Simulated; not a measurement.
# What HF and r²SCAN cost for C3H8B

C3H8B (SMILES [BH3-][CH+][CH]C) has 12 atoms, and is taken here as neutral and with spin multiplicity 2. A run at the r²SCAN-D4/def2-SVP level (96 basis functions) took 2.6 s, on 2 threads of an Arm Neoverse V2.

Neighbour distances: C–C 1.34 to 1.49 Å, B–C 1.58 Å, C–H 1.08 to 1.09 Å, B–H 1.19 to 1.21 Å. Single points, run with an electronic-structure code. Settings: unrestricted. Hardware for each run: 2 threads of an Arm Neoverse V2.
- r²SCAN-D4 (def2-SVP, 96 functions; no search from other starts): 2.6 s; energy −143.66389 hartree
- HF (STO-3G, 28 functions): 0.16 s; energy −141.08785 hartree

No ratio is drawn from the two times, since the runs differ in settings.

The r²SCAN-D4/def2-SVP run was launched with `dft run input.yaml --threads 2 --pin off --max-ram 4350MiB --events-out events.jsonl --progress --plain --runs-dir runs`.

Each time is the wall time of a single run on a host shared with other jobs, which makes it rough. The times of the program are those of a development build of December 2026. Unless noted, its times include a search for a lower state from other starts. Results belong to these settings; their convergence is not shown here.
